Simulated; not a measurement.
SiH2S2F2 at 2 levels of theory: results, times and hardware

SiH2S2F2 (SMILES F[Si](F)(S)S) has 7 atoms, and is taken here as neutral and with spin multiplicity 3, which need not be its ground state. A run at the PBE0/def2-TZVPD level (233 basis functions) needed 37 s, on 2 threads of an Arm Neoverse V1. Every run below took under a minute.

Neighbour distances: Si–S 2.11 Å, Si–F 1.61 Å, S–H 1.35 Å. Single point, run with an electronic-structure code. Settings: def2-TZVPD (233 functions); unrestricted. PBE0 took 37 s on 2 threads of an Arm Neoverse V1. Result: energy −1286.29819 hartree.

Another geometry was used too. Neighbour distances: Si–S 2.12 to 2.13 Å, Si–F 1.59 to 1.60 Å, S–H 1.33 Å. Single point, computed with an electronic-structure code. Settings: def2-SVP (92 functions); unrestricted; no search from other starts. r²SCAN-D4 took 6.0 s on 2 threads of an Arm Neoverse V1. Result: energy −1286.06688 hartree.

The PBE0/def2-TZVPD run was launched with:
    dft run input.yaml --threads 2 --pin off --max-ram 5220MiB --events-out events.jsonl --progress --plain --runs-dir runs

Times are wall-clock times, each measured once on a shared host, where other jobs can slow it. The times of the program are those of a development build of December 2026. Unless noted, its times include a search for a lower state from other starts. Results belong to these settings; their convergence is not shown here.
